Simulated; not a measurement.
# CH2NaOSn: results and run times by method

CH2NaOSn has 6 atoms, and is taken here with a charge of −1 and with spin multiplicity 1. A run at the CCSD(T)/def2-SVPD level (109 basis functions) needed 23 s, on 2 threads of an Intel Xeon at 2.7 GHz. Every run below took under a minute.

Neighbour distances include: Na–Sn 2.92 Å, Sn–C 2.23 Å, Na–O 2.25 Å, Na–C 2.53 Å. Single points, computed with an electronic-structure code. Settings: core potential. Each run used 2 threads of an Intel Xeon at 2.7 GHz.
- PBE0 (def2-TZVPD, 186 functions; also forces): 5.4 s; energy −490.97178 hartree, HOMO–LUMO gap 1.41 eV
- MP2 (def2-TZVPPD, 202 functions; 7 frozen orbitals): 11 s; energy −490.04822 hartree, correlation energy −0.91839 hartree
- CCSD(T) (def2-SVPD, 109 functions; 7 frozen orbitals): 23 s; energy −489.45592 hartree, correlation energy −0.52231 hartree

No ratio to PBE0/def2-TZVPD is drawn for MP2/def2-TZVPPD or CCSD(T)/def2-SVPD, since the runs differ in settings. The highest filled level lies above zero in at least one run, where the extra charge is then held only by the finite basis.

The CCSD(T)/def2-SVPD run was launched with `dft run input.yaml --threads 2 --pin off --max-ram 4350MiB --events-out events.jsonl --progress --plain --runs-dir runs`.

Each time is the wall time of a single run on a host shared with other jobs, which makes it rough. The program was a development build of December 2026, and later builds may differ in speed. Unless noted, its times include a search for a lower state from other starts. Results belong to these settings; their convergence is not shown here.
